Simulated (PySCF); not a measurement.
# What BP86 and PBE0 cost for Bi2O2Cl2

Bi2O2Cl2 has 6 atoms, and is taken here as neutral and with spin multiplicity 1. A run at the PBE0 level (116 basis functions) needed 6.8 s in PySCF, on 2 threads of an Arm Neoverse V2, building on an earlier run. Every run below took under ten seconds.

Neighbour distances: Bi–Bi 3.23 Å, Bi–Cl 2.50 Å, Bi–O 2.14 Å. Single points with forces, computed with PySCF 2.14.0. Settings: Bi def2-SVP with ECP60, O def2-SVP, Cl def2-SVP (116 functions); density fitting; started from an earlier run. Each one ran with 2 threads of an Arm Neoverse V2.

| Method | Energy (hartree) | HOMO–LUMO gap (eV) | Dipole (D) | Wall time |
| --- | --- | --- | --- | --- |
| BP86 | −1500.22565 | 3.23 | 5.68 | 5.6 s |
| TPSS | −1499.76241 | 3.42 | 6.01 | 8.2 s |
| CAM-B3LYP | −1499.71703 | 7.37 | 6.32 | 9.8 s |
| PBE0 | −1499.34747 | 5.26 | 6.29 | 6.8 s |

No ratio to BP86 is drawn for TPSS, CAM-B3LYP or PBE0, because of a start from an earlier run.

The PBE0 run was launched with `OMP_NUM_THREADS=2 python run.py`.

Each time is the wall time of a single run on a shared host, where other jobs can slow it. The results hold for the settings shown, and need not be converged.
